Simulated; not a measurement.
# The cost of calculations on MgSi17N24

The system is a supercell of composition MgSi17N24 with a charge of −1 per cell. A run at the HSE06 level (42 atoms, 1×1×1 shifted k mesh) finished in 2.0 min, on one NVIDIA H100 GPU and 2 threads of an AMD EPYC 7R13 (Zen 3). Every run below took under five minutes.

Cell: 42 atoms, edges of 7.625, 7.625 and 8.731 Å, angles of 90°, 90° and 120°, 10.47 Å³ per atom. Single point with forces, populations, fields on a grid and analysis of states, run with an electronic-structure code. Settings: plane waves to 420 eV with PAW; a 1×1×1 shifted k mesh; spin-polarised; symmetry off. HSE06 took 2.0 min on one NVIDIA H100 GPU and 2 threads of an AMD EPYC 7R13 (Zen 3). Result: gap 0.63 eV, largest force 2.227 eV/Å, net moment 1.00 μB.

The forces show that the atoms are well away from equilibrium.

Starting cell: 42 atoms, edges of 7.625, 7.625 and 8.731 Å, angles of 90°, 90° and 120°, 10.47 Å³ per atom. Its atoms' positions may differ from those above. Relaxation of the atoms, computed with an electronic-structure code. Further output: populations. Settings: plane waves to 420 eV with PAW; a 1×1×1 shifted k mesh; spin-polarised; symmetry off. PBEsol took 43 s on one NVIDIA H100 GPU and 2 threads of an AMD EPYC 7R13 (Zen 3). Result: gap 0.08 eV, net moment 1.00 μB.

The HSE06 run was launched with `dft run in.yaml --threads 2 --pin off --max-ram 20900MiB --runs-dir r --events-out ev --progress --plain --backend cuda --devices 0, --max-vram 18GiB`.

Times are wall-clock times, each measured once on a host shared with other jobs, which makes it rough. Other jobs may have used the GPU too. The times of the program are those of a development build of December 2026. With spin, its times can include a search for a lower state. Gaps lie between the cell's highest filled and lowest empty level on the k mesh. The 1×1×1 mesh is coarse, and a denser one would cost more. Results belong to these settings; their convergence is not shown here.
